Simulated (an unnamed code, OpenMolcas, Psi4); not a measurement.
# The cost of calculations on C2HF2Ge

C2HF2Ge (SMILES C#[C][Ge]([F])[F]) has 6 atoms, and is taken here as neutral and with spin multiplicity 2. A run at the CCSD(T)/def2-SVP level (93 basis functions) took 73 s in the unnamed code, on 1 thread of an Arm Neoverse V1.

Neighbour distances: Ge–F 1.73 Å, Ge–C 1.90 Å, C–C 1.22 Å, C–H 1.08 Å. Single points, run with the unnamed code. Settings: def2-SVP (93 functions); unrestricted. Each run used 1 thread of an Arm Neoverse V1.

| Method | Energy (hartree) | Correlation energy (hartree) | Wall time | Notes |
| --- | --- | --- | --- | --- |
| BLYP | −2353.00547 | – | 4.5 s |  |
| PBE | −2352.38748 | – | 4.2 s |  |
| r²SCAN | −2352.85142 | – | 13 s |  |
| HF | −2350.05492 | – | 6.6 s |  |
| B3LYP | −2353.02845 | – | 6.3 s |  |
| PBE0-D4 | −2352.44219 | – | 6.9 s |  |
| ωB97M-V | −2352.79666 | – | 29 s |  |
| B2PLYP | −2352.38905 | – | 9.0 s | 13 frozen orbitals |
| MP2 | −2350.87635 | −0.82143 | 8.4 s | 13 frozen orbitals |
| RPA@PBE | −2351.20085 | −1.21478 | 11 s | 13 frozen orbitals |
| CCSD(T) | −2350.90741 | −0.85249 | 73 s | 13 frozen orbitals |

No ratio to PBE is drawn for the higher levels, because of different settings or searches for a lower state. MP2 gives 96 % of the correlation energy of CCSD(T).

Another geometry was used too. Neighbour distances: Ge–F 1.73 Å, Ge–C 1.89 Å, C–C 1.21 Å, C–H 1.07 Å. Single points, computed with Psi4 1.11. Settings: 6-31G* (90 functions); unrestricted. Each run used 1 thread of an Intel Xeon Platinum 8259CL (Cascade Lake).

| Method | Energy (hartree) | Correlation energy (hartree) | Dipole (D) | Notes |
| --- | --- | --- | --- | --- |
| revPBE | −2352.91965 | – | 2.70 | also forces |
| M06-L | −2353.07782 | – | 2.89 | also forces |
| HF | −2350.24753 | – | 3.54 | also forces |
| CAM-B3LYP | −2353.19449 | – | 3.00 | also forces |
| DSD-PBEP86 | −2351.86814 | – | – | 13 frozen orbitals; density fitting for correlation |
| MP2 | −2351.06852 | −0.82099 | – | 13 frozen orbitals |
| MP3 | −2351.04776 | −0.80023 | – | 13 frozen orbitals |
| CCSD | −2351.06919 | −0.82166 | – | 13 frozen orbitals |

MP2 gives 100 % of the correlation energy of CCSD.

The geometry is the same as just above. Single points, run with OpenMolcas 26.06. Settings: 6-31G* (90 functions); unrestricted. Each run used 1 thread of an Intel Xeon Platinum 8259CL (Cascade Lake).

| Method | Energy (hartree) | Dipole (D) | Notes |
| --- | --- | --- | --- |
| PBE | −2352.56545 | 2.72 | also forces |
| r²SCAN | −2353.02530 | 2.90 |  |
| HF | −2350.24753 | 3.54 | also forces |
| PBE0 | −2352.62022 | 2.99 | also forces |

At the same numerical settings on the same kind of machine, PBE0 took about as long as PBE. No ratio to PBE is drawn for r²SCAN, since the runs differ in settings.

The CCSD(T)/def2-SVP run was launched with `dft run job.yaml --threads 1 --pin off --max-ram 3480MiB --events-out events.jsonl --progress --plain --runs-dir runs`.

Each time is the wall time of a single run on a shared host, where other jobs can slow it. The times of the unnamed code are those of a development build of December 2026. Unless noted, its times include a search for a lower state from other starts. The results hold for the settings shown, and need not be converged.
